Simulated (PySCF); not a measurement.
Timings for C5H9N: B97-D, PBE0 and more

C5H9N (SMILES C=CC(C)N=C) has 15 atoms, and is taken here as neutral and with spin multiplicity 1. An NMR calculation at the PBE0/pcSseg-1 level (147 basis functions) took 15 s in PySCF, on 1 thread of an Arm Neoverse V1. Every run below took under a minute.

Neighbour distances: C–N 1.25 to 1.44 Å, C–C 1.32 to 1.53 Å, C–H 1.08 to 1.11 Å. NMR calculations, computed with PySCF 2.14.0 (with in-house routines). Settings: density fitting. Each run used 1 thread of an Arm Neoverse V1.

Method  Basis                     Mean C shielding (ppm)  Mean H shielding (ppm)  HOMO–LUMO gap (eV)  Wall time  Notes
B97-D   pcSseg-1 (147 functions)  79.2                    27.52                   4.48                21 s
BLYP    6-31G* (102 functions)    94.3                    28.21                   4.52                16 s       also field gradients and a triplet excitation
PBE0    pcSseg-1 (147 functions)  80.9                    27.33                   6.95                15 s       also field gradients

No ratio to B97-D/pcSseg-1 is drawn for PBE0/pcSseg-1, since the runs differ in settings.

Times are wall-clock times, each measured once on a shared host, where other jobs can slow it. Results belong to these settings; their convergence is not shown here.
